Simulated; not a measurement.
Se4: results and run times by method

Se4 has 4 atoms, and is taken here with a charge of −2 and with spin multiplicity 3, which need not be its ground state. A run at the PBE0-D4/def2-TZVPD level (228 basis functions) took 64 s, on 4 threads of an Arm Neoverse V1. Every run below took under five minutes.

Neighbour distances: Se–Se 2.36 to 2.39 Å. Single points, computed with an electronic-structure code. Settings: def2-TZVPD (228 functions); unrestricted; no search from other starts. Each run used 4 threads of an Arm Neoverse V1.

Method     Energy (hartree)  Wall time  Notes
PBE-D4     −9604.83896       14 s       started from an earlier run
r²SCAN-D4  −9606.21244       52 s       started from an earlier run
PBE0-D4    −9605.11737       64 s

No ratio to PBE-D4 is drawn for r²SCAN-D4 or PBE0-D4, because of different settings or a start from an earlier run. The highest filled level lies above zero in at least one run, where the extra charge is then held only by the finite basis.

The PBE0-D4 run was launched with:
    dft run in.yaml --threads 4 --pin off --events-out ev --progress --plain --max-ram 3916MiB

Times are wall-clock times, each measured once on a shared host, where other jobs can slow it. The program was a development build of December 2026, and later builds may differ in speed. Results belong to these settings; their convergence is not shown here.
